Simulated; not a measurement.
# C2H6CaSn: results and run times by method

C2H6CaSn has 10 atoms, and is taken here as neutral and with spin multiplicity 1. A run at the r²SCAN-D4/def2-SVP level (108 basis functions) finished in 3.6 s, on 2 threads of an Arm Neoverse V1. Every run below took under ten seconds.

Neighbour distances include: Ca–Sn 2.89 Å, Sn–C 2.29 Å, Ca–C 3.10 Å, C–C 1.52 Å. Single points, computed with an electronic-structure code. Hardware for each run: 2 threads of an Arm Neoverse V1.

| Method | Basis | Energy (hartree) | Wall time | Notes |
| --- | --- | --- | --- | --- |
| r²SCAN-D4 | def2-SVP (108 functions) | −971.46873 | 3.6 s | no search from other starts; core potential |
| HF | STO-3G (56 functions) | −6711.45872 | 0.54 s |  |

No ratio is drawn from the two times, since the runs differ in settings.

The r²SCAN-D4/def2-SVP run was launched with `dft run input.yaml --threads 2 --pin off --max-ram 4350MiB --events-out events.jsonl --progress --plain --runs-dir runs`.

Times are wall-clock times, each measured once on a shared host, where other jobs can slow it. The program was a development build of December 2026, and later builds may differ in speed. Unless noted, its times include a search for a lower state from other starts. The results hold for the settings shown, and need not be converged.
